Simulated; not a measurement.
# The cost of calculations on C3H7FOSi

C3H7FOSi (SMILES FC1OCC1[SiH3]) has 13 atoms, and is taken here as neutral and with spin multiplicity 1. A run at the CCSD(T)/def2-SVP level (123 basis functions) took 22 s, on 2 threads of an Intel Xeon Platinum 8488C (Sapphire Rapids). Every run below took under a minute.

Neighbour distances include: Si–C 1.89 Å, C–F 1.37 Å, C–O 1.40 to 1.44 Å, C–C 1.54 to 1.55 Å. Single points, run with an electronic-structure code. Each run used 2 threads of an Intel Xeon Platinum 8488C (Sapphire Rapids).

| Method | Basis | Energy (hartree) | Correlation energy (hartree) | Wall time | Notes |
| --- | --- | --- | --- | --- | --- |
| MP2 | def2-TZVPP (295 functions) | −582.10729 | −1.10549 | 12 s | 10 frozen orbitals |
| CCSD(T) | def2-SVP (123 functions) | −581.50844 | −0.95613 | 22 s | 10 frozen orbitals |

No cost ratio is given, since the runs differ in settings.

Another geometry was used too. Neighbour distances include: Si–C 1.90 Å, C–F 1.38 Å, C–O 1.39 to 1.44 Å, C–C 1.53 to 1.54 Å. Single point, run with an electronic-structure code. Settings: def2-SVP (123 functions); no search from other starts. r²SCAN-D4 took 1.9 s on 2 threads of an Intel Xeon Platinum 8488C (Sapphire Rapids). Result: energy −582.55340 hartree, HOMO–LUMO gap 7.13 eV.

The CCSD(T)/def2-SVP run was launched with `dft run input.yaml --threads 2 --pin off --max-ram 5220MiB --events-out events.jsonl --progress --plain --runs-dir runs`.

Each time is the wall time of a single run on a shared host, where other jobs can slow it. The program was a development build of December 2026, and later builds may differ in speed. Unless noted, its times include a search for a lower state from other starts. Results belong to these settings; their convergence is not shown here.
